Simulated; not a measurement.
# The cost of calculations on GaH2O

GaH2O has 4 atoms, and is taken here with a charge of +1 and with spin multiplicity 5, which need not be its ground state. A run at the CCSDT(Q)/cc-pVTZ level (101 basis functions) finished in 15 s, on one NVIDIA H100 GPU and 2 threads of an AMD EPYC 7R13 (Zen 3). Every run below took under a minute.

Neighbour distances: Ga–O 1.93 Å, Ga–H 1.76 Å, O–H 0.97 Å. Single points, computed with an electronic-structure code.

| Method | Basis | Energy (hartree) | Correlation energy (hartree) | Wall time | Hardware | Notes |
| --- | --- | --- | --- | --- | --- | --- |
| PBE | cc-pVTZ (101 functions) | −2000.34036 | – | 3.6 s | 1 × NVIDIA H100 + 2 threads, AMD EPYC 7R13 (Zen 3) | unrestricted |
| r²SCAN | cc-pVTZ (101 functions) | −2000.67912 | – | 3.8 s | 1 × NVIDIA H100 + 2 threads, AMD EPYC 7R13 (Zen 3) | unrestricted |
| HF | cc-pVTZ (101 functions) | −1998.82837 | – | 6.5 s | 1 thread, AMD EPYC 7R13 (Zen 3) | unrestricted |
| B3LYP | cc-pVTZ (101 functions) | −2000.76340 | – | 2.4 s | 1 × NVIDIA H100 + 2 threads, AMD EPYC 7R13 (Zen 3) | unrestricted |
| PBE0 | cc-pVTZ (101 functions) | −2000.38906 | – | 1.8 s | 1 × NVIDIA H100 + 2 threads, AMD EPYC 7R13 (Zen 3) | unrestricted |
| ωB97M-V | cc-pVTZ (101 functions) | −2000.57853 | – | 5.5 s | 1 × NVIDIA H100 + 2 threads, AMD EPYC 7R13 (Zen 3) | unrestricted |
| B2PLYP | cc-pVTZ (101 functions) | −2000.25542 | – | 4.4 s | 1 × NVIDIA H100 + 2 threads, AMD EPYC 7R13 (Zen 3) | 15 frozen orbitals; unrestricted |
| MP2 | cc-pVDZ (51 functions) | −1998.89121 | −0.16910 | 2.8 s | 1 thread, Intel Xeon Platinum 8375C (Ice Lake) | 15 frozen orbitals; restricted open-shell; density fitting |
| RPA@PBE | cc-pVTZ (101 functions) | −1999.20492 | −0.41606 | 7.5 s | 1 × NVIDIA H100 + 2 threads, AMD EPYC 7R13 (Zen 3) | 15 frozen orbitals; unrestricted |
| CCSD(T) | cc-pVTZ (101 functions) | −1999.06739 | −0.23900 | 5.5 s | 1 × NVIDIA H100 + 2 threads, AMD EPYC 7R13 (Zen 3) | 15 frozen orbitals; unrestricted |
| CCSDT(Q) | cc-pVTZ (101 functions) | −1999.06823 | −0.23984 | 15 s | 1 × NVIDIA H100 + 2 threads, AMD EPYC 7R13 (Zen 3) | 15 frozen orbitals; unrestricted |

No ratio to PBE/cc-pVTZ is drawn for the higher levels, because of different hardware or settings or searches for a lower state. CCSDT(Q)/cc-pVTZ lies 0.84 millihartree below CCSD(T)/cc-pVTZ. A busy host probably lengthened several of these runs.

The CCSDT(Q)/cc-pVTZ run was launched with `dft run in.yaml --threads 2 --pin off --events-out ev --progress --plain --max-ram 16896MiB --backend cuda --devices 0, --max-vram 18GiB`.

Each time is the wall time of a single run on a host shared with other jobs, which makes it rough. Other jobs may have used the GPU too. The times of the program are those of a development build of December 2026. Unless noted, its times include a search for a lower state from other starts. The results hold for the settings shown, and need not be converged.
